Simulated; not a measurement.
# The cost of calculations on NSO

NSO (SMILES N#S[O-]) has 3 atoms, and is taken here with a charge of −1 and with spin multiplicity 1. A run at the CCSD(T)/def2-TZVPPD level (128 basis functions) needed 3.9 s, on 2 threads of an Arm Neoverse V2. Every run below took under ten seconds.

Neighbour distances: S–O 1.51 Å, N–S 1.48 Å. Single points, computed with an electronic-structure code. Each run used 2 threads of an Arm Neoverse V2.
- PBE0 (def2-TZVPD, 123 functions; also forces): 1.1 s; energy −527.96352 hartree, HOMO–LUMO gap 5.04 eV
- CCSD(T) (def2-TZVPPD, 128 functions; 7 frozen orbitals): 3.9 s; energy −527.54667 hartree, correlation energy −0.67575 hartree

No cost ratio is given, since the runs differ in settings.

Another geometry was used too. Neighbour distances: S–O 1.53 Å, N–S 1.47 Å. Single point, computed with an electronic-structure code. Settings: def2-SVPD (70 functions); no search from other starts. r²SCAN-D4 took 0.66 s on 2 threads of an Arm Neoverse V2. Result: energy −527.84795 hartree.

The CCSD(T)/def2-TZVPPD run was launched with `dft run input.yaml --threads 2 --pin off --max-ram 4350MiB --events-out events.jsonl --progress --plain --runs-dir runs`.

Times are wall-clock times, each measured once on a host shared with other jobs, which makes it rough. The times of the program are those of a development build of December 2026. Unless noted, its times include a search for a lower state from other starts. The results hold for the settings shown, and need not be converged.
